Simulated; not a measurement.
# C7H13GeN: results and run times by method

C7H13GeN has 22 atoms, and is taken here as neutral and with spin multiplicity 1. A run at the RPA@PBE/def2-TZVP level (374 basis functions) finished in 26 s, on 4 threads of an Arm Neoverse V1, building on an earlier run. Every run below took under a minute.

Neighbour distances include: Ge–N 1.85 Å, Ge–C 1.94 to 1.95 Å, C–N 1.45 Å, C–C 1.34 Å. Single points, computed with an electronic-structure code. Settings: def2-TZVP (374 functions); no search from other starts; started from an earlier run. Hardware for each run: 4 threads of an Arm Neoverse V1.

| Method | Energy (hartree) | Correlation energy (hartree) | HOMO–LUMO gap (eV) | Dipole (D) | Wall time | Notes |
| --- | --- | --- | --- | --- | --- | --- |
| LDA | −2400.17965 | – | 3.35 | – | 4.3 s |  |
| PBE-D4 | −2405.63409 | – | 3.47 | 0.61 | 9.0 s | also forces |
| r²SCAN-D4 | −2406.17022 | – | 3.90 | – | 15 s |  |
| BHLYP-D4 | −2406.17264 | – | 8.13 | – | 16 s |  |
| PBE0-D4 | −2405.72535 | – | 5.77 | – | 17 s |  |
| MP2 | −2404.09761 | −1.57985 | – | – | 21 s | 17 frozen orbitals |
| RPA@PBE | −2404.97700 | −2.56323 | – | – | 26 s | 17 frozen orbitals |

No ratio to PBE-D4 is drawn for the higher levels, since the runs differ in settings.

The RPA@PBE run was launched with `dft run in.yaml --threads 4 --pin off --events-out ev --progress --plain --max-ram 6963MiB`.

Times are wall-clock times, each measured once on a shared host, where other jobs can slow it. The times of the program are those of a development build of December 2026. The results hold for the settings shown, and need not be converged.
